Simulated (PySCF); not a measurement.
# C6H8O2 at 2 levels of theory: results, times and hardware

C6H8O2 (SMILES COC1=CC(=O)CC1) has 16 atoms, and is taken here as neutral and with spin multiplicity 1. An NMR calculation at the PBE0/pcSseg-1 level (176 basis functions) took 23 s in PySCF, on 1 thread of an Intel Xeon Platinum 8488C (Sapphire Rapids). Every run below took under a minute.

Neighbour distances: C–O 1.21 to 1.41 Å, C–C 1.36 to 1.53 Å, C–H 1.09 to 1.10 Å. TDDFT calculation with polarisability, run with PySCF 2.14.0 (with in-house routines). Settings: def2-SVPD (230 functions); density fitting; continuum solvent, chloroform. CAM-B3LYP (6 singlets) took 42 s on 1 thread of an Intel Xeon Platinum 8488C (Sapphire Rapids). Result: lowest singlet excitation 4.57 eV, HOMO–LUMO gap 8.80 eV.

The geometry is the same as above. NMR calculation, run with PySCF 2.14.0 (with in-house routines). Settings: pcSseg-1 (176 functions); density fitting; continuum solvent, chloroform. PBE0 took 23 s on 1 thread of an Intel Xeon Platinum 8488C (Sapphire Rapids). Result: mean C shielding 78.1 ppm, mean H shielding 27.95 ppm, HOMO–LUMO gap 6.35 eV.

Each time is the wall time of a single run on a host shared with other jobs, which makes it rough. The results hold for the settings shown, and need not be converged.
